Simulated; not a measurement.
# IrAl3: results and run times by method

The system is a periodic cell of composition IrAl3. A run at the r²SCAN level (32 atoms, 5×5×5 k mesh) needed 98 s, on 1 thread of an Intel Xeon Platinum 8488C (Sapphire Rapids).

Cell: 32 atoms, space group Pm-3n, edges of 7.809 Å, angles of 90°, 14.88 Å³ per atom. Single points with forces, stress, populations, fields on a grid and field gradients, computed with an electronic-structure code. Settings: no spin polarisation. Hardware for each run: 1 thread of an Intel Xeon Platinum 8488C (Sapphire Rapids).
- PBE (plane waves to 420 eV with PAW; 4×4×4 mesh): 57 s; no gap, pressure 0.1 GPa, largest force 0.037 eV/Å
- r²SCAN (plane waves to 500 eV with PAW; 5×5×5 mesh): 98 s; no gap, pressure −3.3 GPa, largest force 0.080 eV/Å

No cost ratio is given, since the runs differ in settings.

The r²SCAN run was launched with `dft run input.yaml --threads 1 --pin off --max-ram 2560MiB --backend cpu --events-out ev --progress --plain --runs-dir out`.

Times are wall-clock times, each measured once on a host shared with other jobs, which makes it rough. The program was a development build of December 2026, and later builds may differ in speed. The results hold for the settings shown, and need not be converged.
